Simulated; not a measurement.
The cost of calculations on CH4CaGe

CH4CaGe (SMILES [CH3][Ge][CaH]) has 7 atoms, and is taken here as neutral and with spin multiplicity 3, which need not be its ground state. A run at the r²SCAN-D4/def2-SVP level (90 basis functions) took 4.5 s, on 1 thread of an Intel Xeon 6975P-C (Granite Rapids).

Neighbour distances: Ca–Ge 2.70 Å, Ge–C 2.04 Å, Ca–H 1.84 Å, C–H 1.09 to 1.10 Å. Single points, run with an electronic-structure code. Settings: unrestricted. Each run used 1 thread of an Intel Xeon 6975P-C (Granite Rapids).

Method     Basis                    Energy (hartree)  Wall time  Notes
r²SCAN-D4  def2-SVP (90 functions)  −2794.58144       4.5 s      no search from other starts
HF         STO-3G (40 functions)    −2761.31818       1.1 s

No ratio is drawn from the two times, since the runs differ in settings.

The r²SCAN-D4/def2-SVP run was launched with:
    dft run input.yaml --threads 1 --pin off --max-ram 2610MiB --events-out events.jsonl --progress --plain --runs-dir runs

Each time is the wall time of a single run on a host shared with other jobs, which makes it rough. The times of the program are those of a development build of December 2026. Unless noted, its times include a search for a lower state from other starts. Results belong to these settings; their convergence is not shown here.
